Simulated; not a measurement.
# LiFeAs: results and run times by method

The system is a crystal of composition LiFeAs. A run at the r²SCAN+U level (3 atoms, 12×12×12 k mesh) needed 6.9 min, on 2 threads of an AMD EPYC 9R14 (Zen 4). Every run below took under ten minutes.

Cell: 3 atoms, space group I4mm, edges of 4.538 Å, angles of 141.1°, 141.1° and 56.1°, 12.17 Å³ per atom. Single points with forces and stress, run with an electronic-structure code. Settings: a 12×12×12 k mesh.
- PBE (plane waves to 420 eV with PAW; no spin polarisation; also fields on a grid): 7.3 s on 2 threads of an Arm Neoverse V2; no gap, pressure −0.7 GPa, largest force 0.148 eV/Å
- r²SCAN+U (plane waves to 500 eV with PAW; U = 7 eV on Fe; spin-polarised): 6.9 min on 2 threads of an AMD EPYC 9R14 (Zen 4); no gap, pressure 30.9 GPa, largest force 1.706 eV/Å, net moment 2.78 μB

No ratio is drawn from the two times, since the runs differ in hardware and settings.

The r²SCAN+U run was launched with `dft run input.yaml --threads 2 --pin off --max-ram 5632MiB --backend cpu --events-out ev --progress --plain --runs-dir out`.

Each time is the wall time of a single run on a host shared with other jobs, which makes it rough. The program was a development build of December 2026, and later builds may differ in speed. With spin, its times can include a search for a lower state. Some runs may not have reached the lowest state. Results belong to these settings; their convergence is not shown here.
